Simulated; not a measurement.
# Timings for GeN: PBE and r²SCAN

The system is a crystal of composition GeN. A run at the r²SCAN level (8 atoms, 12×12×2 k mesh) needed 27 s, on 1 thread of an AMD EPYC 7R43 (Zen 3). Every run below took under a minute.

Cell: 8 atoms, space group P6_3/mmc, edges of 3.082, 3.082 and 14.758 Å, angles of 90°, 90° and 120°, 15.17 Å³ per atom. Single points with forces and stress, computed with an electronic-structure code. Settings: no spin polarisation. Each one ran with 1 thread of an AMD EPYC 7R43 (Zen 3).
- PBE (plane waves to 420 eV with PAW; 6×6×1 mesh): 3.3 s; gap 0.90 eV, pressure 0.0 GPa, largest force 0.010 eV/Å
- r²SCAN (plane waves to 500 eV with PAW; 12×12×2 mesh): 27 s; gap 1.24 eV, pressure −4.9 GPa, largest force 0.403 eV/Å

No ratio is drawn from the two times, since the runs differ in settings.

Starting cell: 4 atoms, space group P6_3/mmc, edges of 2.667, 2.667 and 4.603 Å, angles of 90°, 90° and 120°, 7.09 Å³ per atom. Relaxation of cell and atoms, run with an electronic-structure code. Settings: plane waves to 500 eV with PAW; a 12×12×4 k mesh; no spin polarisation. r²SCAN took 45 s on 1 thread of an Intel Xeon Platinum 8488C (Sapphire Rapids). Result: relaxed volume 10.77 Å³/atom, no gap.

The r²SCAN (single point) run was launched with `dft run input.yaml --threads 1 --pin off --max-ram 2560MiB --backend cpu --events-out ev --progress --plain --runs-dir out`.

Each time is the wall time of a single run on a host shared with other jobs, which makes it rough. The program was a development build of December 2026, and later builds may differ in speed. Gaps are read on the k mesh, which can miss the band edges. Results belong to these settings; their convergence is not shown here.
